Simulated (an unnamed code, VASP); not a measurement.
# Al25AsN24: results and run times by method

The system is a slab of composition Al25AsN24. A run at the HSE06 level (50 atoms, 1×1×1 k mesh) finished in 35 min in VASP, on one NVIDIA H100 GPU and 4 MPI ranks on an AMD EPYC 7R13 (Zen 3).

Cell: 50 atoms, edges of 15.569, 15.569 and 15.000 Å, angles of 90°, 90° and 120°. Single point with forces and stress, computed with VASP 6.6.1. Settings: plane waves to 520 eV with PAW (Al, As, N); a 1×1×1 k mesh; no spin polarisation. HSE06 (PRECFOCK = Fast) took 35 min on one NVIDIA H100 GPU and 4 MPI ranks on an AMD EPYC 7R13 (Zen 3). Result: gap 4.02 eV, largest force 0.175 eV/Å.

The time of HSE06 includes a first step with PBE, which took 4.7 min. A busy host probably lengthened the run of HSE06.

Starting cell: 50 atoms, edges of 15.569, 15.569 and 15.000 Å, angles of 90°, 90° and 120°. Its atoms' positions may differ from those above. Relaxation of the atoms, run with the unnamed code. Further output: populations. Settings: plane waves to 420 eV with PAW; a 1×1×1 k mesh; no spin polarisation; PBEsol. Result: gap 3.02 eV.

Each step of the HSE06 run was launched with `mpirun -np 4 vasp_gam > vasp.out`.

Times are wall-clock times, each measured once on a host shared with other jobs, which makes it rough. Other jobs may have used the GPU too. Gaps lie between the cell's highest filled and lowest empty level on the k mesh. Results belong to these settings; their convergence is not shown here.
